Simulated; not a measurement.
# The cost of calculations on BSiNH4S

BSiNH4S has 8 atoms, and is taken here as neutral and with spin multiplicity 1. A run at the CCSD(T)/def2-TZVPP level (202 basis functions) took 77 s, on 2 threads of an Arm Neoverse V2. Every run below took under five minutes.

Neighbour distances include: Si–S 2.16 Å, N–S 1.56 Å, B–S 1.79 Å, Si–H 1.52 Å. Single points, run with an electronic-structure code. Settings: def2-TZVPP (202 functions). Each run used 2 threads of an Arm Neoverse V2.

| Method | Energy (hartree) | Correlation energy (hartree) | HOMO–LUMO gap (eV) | Wall time | Notes |
| --- | --- | --- | --- | --- | --- |
| PBE-D4 | −769.22742 | – | – | 2.8 s |  |
| r²SCAN-D4 | −769.53850 | – | – | 6.0 s |  |
| B3LYP-D4 | −769.69032 | – | – | 3.6 s |  |
| PBE0-D4 | −769.27893 | – | 3.59 | 3.8 s |  |
| ωB97M-V | −769.54766 | – | – | 13 s |  |
| CCSD(T) | −768.53037 | −0.70125 | – | 77 s | 12 frozen orbitals |

At the same numerical settings on the same kind of machine, r²SCAN-D4 took about 2.2 times as long as PBE-D4, ωB97M-V about 4.5 times and CCSD(T) about 28 times.

The CCSD(T) run was launched with `dft run in.yaml --threads 2 --pin off --events-out ev --progress --plain --max-ram 4352MiB`.

Each time is the wall time of a single run on a host shared with other jobs, which makes it rough. The program was a development build of December 2026, and later builds may differ in speed. Unless noted, its times include a search for a lower state from other starts. The results hold for the settings shown, and need not be converged.
